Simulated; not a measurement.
# Timings for CH6GeO: PBE, CCSD(T) and more

CH6GeO has 9 atoms, and is taken here as neutral and with spin multiplicity 1. A run at the CCSD(T)/def2-TZVPP level (194 basis functions) took 13 s, on 4 threads of an Intel Xeon 6975P-C (Granite Rapids).

Neighbour distances: Ge–O 1.78 Å, C–O 1.41 Å, Ge–H 1.53 to 1.54 Å, C–H 1.09 to 1.10 Å. The geometry need not be a minimum. Single points, computed with an electronic-structure code. Hardware for each run: 4 threads of an Intel Xeon 6975P-C (Granite Rapids).

| Method | Basis | Energy (hartree) | Correlation energy (hartree) | HOMO–LUMO gap (eV) | Wall time | Notes |
| --- | --- | --- | --- | --- | --- | --- |
| LDA | def2-TZVPP (194 functions) | −2189.87194 | – | – | 0.45 s |  |
| PBE-D4 | def2-TZVPP (194 functions) | −2193.52658 | – | – | 0.70 s |  |
| B97M-V | def2-TZVPP (194 functions) | −2193.57586 | – | – | 2.5 s |  |
| r²SCAN-D4 | def2-TZVPP (194 functions) | −2193.91077 | – | – | 1.2 s |  |
| HF | STO-3G (34 functions) | −2166.50188 | – | – | 0.10 s |  |
| B3LYP-D4 | def2-TZVPP (194 functions) | −2194.04677 | – | – | 0.95 s |  |
| PBE0-D4 | def2-TZVPP (194 functions) | −2193.59085 | – | 8.08 | 0.95 s |  |
| ωB97M-V | def2-TZVPP (194 functions) | −2193.80766 | – | – | 2.4 s |  |
| PBE-QIDH | def2-TZVPP (194 functions) | −2193.24690 | – | – | 1.6 s | 11 frozen orbitals |
| MP2 | def2-QZVPP (383 functions) | −2192.66103 | −0.97534 | – | 7.0 s | 11 frozen orbitals |
| RPA@PBE | def2-TZVPP (194 functions) | −2192.69392 | −1.11079 | – | 1.4 s | 11 frozen orbitals |
| CCSD(T) | def2-TZVPP (194 functions) | −2192.37022 | −0.73289 | – | 13 s | 11 frozen orbitals |

On like hardware and at like settings, PBE-QIDH/def2-TZVPP took about 0.63 times as long as B97M-V/def2-TZVPP, RPA@PBE/def2-TZVPP about 0.57 times and CCSD(T)/def2-TZVPP about 4.9 times. A ratio under one can come from fewer iterations or a quieter host. No ratio to B97M-V/def2-TZVPP is drawn for B3LYP-D4/def2-TZVPP, PBE0-D4/def2-TZVPP or MP2/def2-QZVPP, because of different settings or a very short run.

The CCSD(T)/def2-TZVPP run was launched with `dft run in.yaml --threads 4 --pin off --events-out ev --progress --plain --max-ram 9574MiB`.

Each time is the wall time of a single run on a shared host, where other jobs can slow it. The times of the program are those of a development build of December 2026. Unless noted, its times include a search for a lower state from other starts. The results hold for the settings shown, and need not be converged.
